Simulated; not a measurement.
# CHGeMgS: results and run times by method

CHGeMgS (SMILES [S]1[CH]2[Ge][Mg-]12) has 5 atoms, and is taken here with a charge of −1 and with spin multiplicity 3, which need not be its ground state. A run at the r²SCAN-D4/def2-SVPD level (114 basis functions) finished in 9.0 s, on 2 threads of an Intel Xeon at 2.5 GHz (Skylake/Cascade Lake). Every run below took under ten seconds.

Neighbour distances include: Mg–Ge 2.47 Å, Ge–C 1.92 Å, Mg–S 2.78 Å, C–S 1.74 Å. Single points, computed with an electronic-structure code. Settings: unrestricted. Each run used 2 threads of an Intel Xeon at 2.5 GHz (Skylake/Cascade Lake).

| Method | Basis | Energy (hartree) | Wall time | Notes |
| --- | --- | --- | --- | --- |
| r²SCAN-D4 | def2-SVPD (114 functions) | −2713.43949 | 9.0 s | no search from other starts |
| HF | STO-3G (42 functions) | −2679.70357 | 5.7 s |  |

No ratio is drawn from the two times, since the runs differ in settings. ⟨S²⟩ of the unrestricted determinant reaches 2.36, against 2.00 for a pure spin state.

The r²SCAN-D4/def2-SVPD run was launched with `dft run input.yaml --threads 2 --pin off --max-ram 4350MiB --events-out events.jsonl --progress --plain --runs-dir runs`.

Times are wall-clock times, each measured once on a host shared with other jobs, which makes it rough. The program was a development build of December 2026, and later builds may differ in speed. Unless noted, its times include a search for a lower state from other starts. The results hold for the settings shown, and need not be converged.
